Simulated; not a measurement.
# B8N8H22: results and run times by method

B8N8H22 has 38 atoms, and is taken here with a charge of −1 and with spin multiplicity 2. A run at the PBE0-DH/def2-mTZVPP level (454 basis functions) finished in 18 s, on one NVIDIA H100 GPU and 2 threads of an AMD EPYC 7R13 (Zen 3). Every run below took under a minute.

Neighbour distances: B–N 1.56 to 1.61 Å, N–H 1.03 Å, B–H 1.23 to 1.24 Å. Single points, run with an electronic-structure code. Settings: unrestricted; no search from other starts; density fitting. Each one ran with one NVIDIA H100 GPU and 2 threads of an AMD EPYC 7R13 (Zen 3).

| Method | Basis | Energy (hartree) | Wall time | Notes |
| --- | --- | --- | --- | --- |
| PBE-D4 | def2-TZVP (628 functions) | −650.00102 | 15 s | started from an earlier run |
| PBE0-D4 | def2-TZVP (628 functions) | −650.09030 | 18 s |  |
| r²SCAN0-D4 | def2-TZVP (628 functions) | −650.41927 | 19 s | started from an earlier run |
| PBE0-DH | def2-mTZVPP (454 functions) | −650.00583 | 18 s | 16 frozen orbitals |

No ratio to PBE-D4/def2-TZVP is drawn for PBE0-D4/def2-TZVP, r²SCAN0-D4/def2-TZVP or PBE0-DH/def2-mTZVPP, because of different settings or a start from an earlier run. The highest filled level lies above zero in at least one run, where the extra charge is then held only by the finite basis.

The PBE0-DH/def2-mTZVPP run was launched with `dft run in.yaml --threads 2 --pin off --events-out ev --progress --plain --max-ram 32768MiB --backend cuda --devices 0, --max-vram 18GiB`.

Each time is the wall time of a single run on a host shared with other jobs, which makes it rough. Other jobs may have used the GPU too. The times of the program are those of a development build of December 2026. The results hold for the settings shown, and need not be converged.
